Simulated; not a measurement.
# What PBE and RPA@PBE cost for V2O6

V2O6 has 8 atoms, and is taken here with a charge of −1 and with spin multiplicity 2. A run at the RPA@PBE/def2-SVPD level (206 basis functions) finished in 22 s, on 4 threads of an Arm Neoverse V2, building on an earlier run.

Neighbour distances: V–V 2.54 Å, V–O 1.62 to 2.58 Å, O–O 1.44 to 1.45 Å. Single points, computed with an electronic-structure code. Settings: unrestricted; started from an earlier run. Each one ran with 4 threads of an Arm Neoverse V2.

| Method | Basis | Energy (hartree) | Correlation energy (hartree) | Wall time | Notes |
| --- | --- | --- | --- | --- | --- |
| PBE-D4 | def2-TZVPD (336 functions) | −2338.87035 | – | 22 s | no search from other starts; also forces |
| r²SCAN-D4 | def2-TZVPD (336 functions) | −2339.45643 | – | 46 s | no search from other starts |
| B3LYP-D4 | def2-TZVPD (336 functions) | −2339.71498 | – | 79 s | no search from other starts |
| PBE0-D4 | def2-SVP (146 functions) | −2337.94187 | – | 72 s |  |
| MP2 | def2-SVPD (206 functions) | −2336.07151 | −1.77432 | 36 s | 16 frozen orbitals; no search from other starts |
| RPA@PBE | def2-SVPD (206 functions) | −2336.92926 | −3.00535 | 22 s | 16 frozen orbitals; no search from other starts |

No ratio to PBE-D4/def2-TZVPD is drawn for the higher levels, since the runs differ in settings. ⟨S²⟩ of the unrestricted determinant reaches 2.49, against 0.75 for a pure spin state.

The RPA@PBE/def2-SVPD run was launched with `dft run in.yaml --threads 4 --pin off --events-out ev --progress --plain --max-ram 4787MiB`.

Times are wall-clock times, each measured once on a shared host, where other jobs can slow it. The times of the program are those of a development build of December 2026. Unless noted, its times include a search for a lower state from other starts. The results hold for the settings shown, and need not be converged.
